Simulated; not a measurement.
# AlBNH3Cl at 2 levels of theory: results, times and hardware

AlBNH3Cl (SMILES [AlH2][N]BCl) has 7 atoms, and is taken here as neutral and with spin multiplicity 2. A run at the r²SCAN-D4/def2-SVP level (79 basis functions) took 3.9 s, on 1 thread of an Arm Neoverse V1. Every run below took under ten seconds.

Neighbour distances include: B–Cl 1.74 Å, Al–N 1.78 Å, B–N 1.34 Å, Al–H 1.55 Å. Single points, run with an electronic-structure code. Settings: unrestricted. Hardware for each run: 1 thread of an Arm Neoverse V1.

| Method | Basis | Energy (hartree) | Wall time | Notes |
| --- | --- | --- | --- | --- |
| r²SCAN-D4 | def2-SVP (79 functions) | −783.67550 | 3.9 s | no search from other starts |
| HF | STO-3G (31 functions) | −773.53592 | 0.22 s |  |

No ratio is drawn from the two times, since the runs differ in settings.

The r²SCAN-D4/def2-SVP run was launched with `dft run input.yaml --threads 1 --pin off --max-ram 2610MiB --events-out events.jsonl --progress --plain --runs-dir runs`.

Each time is the wall time of a single run on a shared host, where other jobs can slow it. The times of the program are those of a development build of December 2026. Unless noted, its times include a search for a lower state from other starts. Results belong to these settings; their convergence is not shown here.
